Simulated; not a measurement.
ReO3 at 11 levels of theory: results, times and hardware

ReO3 has 4 atoms, and is taken here with a charge of +1 and with spin multiplicity 5, which need not be its ground state. A run at the CCSD(T)/def2-TZVPP level (149 basis functions) took 84 s, on 4 threads of an AMD EPYC 9B14, building on an earlier run. Every run below took under five minutes.

Neighbour distances: Re–O 1.66 to 2.05 Å, O–O 1.31 Å. Single points, run with an electronic-structure code. Settings: unrestricted; no search from other starts; core potential; started from an earlier run. Each one ran with 4 threads of an AMD EPYC 9B14.

Method     Basis                       Energy (hartree)  Correlation energy (hartree)  Wall time  Notes
LDA        def2-TZVP (133 functions)   −301.91562        –                             0.55 s
PBE-D4     def2-TZVP (133 functions)   −303.46628        –                             1.0 s
B97M-V     def2-TZVP (133 functions)   −303.54765        –                             3.2 s
r²SCAN-D4  def2-TZVP (133 functions)   −303.57258        –                             2.0 s
HF         def2-TZVP (133 functions)   −301.80385        –                             1.3 s
PBE0-D4    def2-TZVP (133 functions)   −303.37299        –                             1.4 s
ωB97M-V    def2-TZVP (133 functions)   −303.45637        –                             3.9 s
PBE-QIDH   def2-TZVP (133 functions)   −303.18296        –                             2.7 s      3 frozen orbitals
MP2        def2-TZVP (133 functions)   −302.81019        −1.00633                      1.1 s      3 frozen orbitals
RPA@PBE    def2-TZVP (133 functions)   −303.24619        −1.54069                      2.0 s      3 frozen orbitals
CCSD(T)    def2-TZVPP (149 functions)  −302.96309        −1.15315                      84 s       3 frozen orbitals

No ratio to PBE-D4/def2-TZVP is drawn for the higher levels, because of different settings or a start from an earlier run. ⟨S²⟩ of the unrestricted determinant reaches 6.52, against 6.00 for a pure spin state. The T1 diagnostic reaches 0.052, so coupled cluster is less dependable here than usual.

The CCSD(T)/def2-TZVPP run was launched with:
    dft run in.yaml --threads 4 --pin off --events-out ev --progress --plain --max-ram 3916MiB

Times are wall-clock times, each measured once on a shared host, where other jobs can slow it. The program was a development build of December 2026, and later builds may differ in speed. Results belong to these settings; their convergence is not shown here.
